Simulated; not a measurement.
# Rb2H2 at 11 levels of theory: results, times and hardware

Rb2H2 has 4 atoms, and is taken here as neutral and with spin multiplicity 1. A run at the CCSD(T)/def2-TZVPD level (84 basis functions) finished in 1.4 s, on 4 threads of an Intel Xeon at 2.8 GHz, building on an earlier run. Every run below took under ten seconds.

Neighbour distances: Rb–Rb 3.94 Å, Rb–H 2.66 Å. Single points, run with an electronic-structure code. Settings: no search from other starts. Hardware for each run: 4 threads of an Intel Xeon at 2.8 GHz.

| Method | Basis | Energy (hartree) | Correlation energy (hartree) | HOMO–LUMO gap (eV) | Wall time | Notes |
| --- | --- | --- | --- | --- | --- | --- |
| PBE-D4 | def2-TZVP (78 functions) | −49.33757 | – | 2.08 | 0.65 s | core potential; started from an earlier run |
| B97M-V | def2-TZVP (78 functions) | −49.39837 | – | 2.49 | 2.2 s | core potential; started from an earlier run |
| r²SCAN-D4 | def2-TZVP (78 functions) | −49.37017 | – | 2.82 | 0.95 s | core potential; started from an earlier run |
| HF | def2-TZVP (78 functions) | −48.71362 | – | 6.86 | 0.25 s | core potential; started from an earlier run |
| BHLYP-D4 | def2-TZVP (78 functions) | −49.25842 | – | 4.72 | 0.75 s | core potential; started from an earlier run |
| LC-ωPBE | def2-TZVP (78 functions) | −49.40525 | – | 6.91 | 0.65 s | core potential; started from an earlier run |
| ωB97X-V | def2-TZVP (78 functions) | −49.33304 | – | 6.69 | 2.6 s | core potential; started from an earlier run |
| PBE0-DH | STO-3G (46 functions) | −5818.71090 | – | – | 0.50 s | 18 frozen orbitals |
| MP2 | def2-TZVP (78 functions) | −48.88458 | −0.17096 | – | 0.25 s | no frozen orbitals; core potential; started from an earlier run |
| RPA@PBE | def2-TZVP (78 functions) | −49.01717 | −0.31542 | – | 1.0 s | no frozen orbitals; core potential; started from an earlier run |
| CCSD(T) | def2-TZVPD (84 functions) | −48.92743 | −0.21251 | – | 1.4 s | no frozen orbitals; core potential; started from an earlier run |

No ratio to PBE-D4/def2-TZVP is drawn for the higher levels, because of different settings or a start from an earlier run.

The CCSD(T)/def2-TZVPD run was launched with `dft run in.yaml --threads 4 --pin off --events-out ev --progress --plain --max-ram 3916MiB`.

Times are wall-clock times, each measured once on a shared host, where other jobs can slow it. The times of the program are those of a development build of December 2026. Results belong to these settings; their convergence is not shown here.
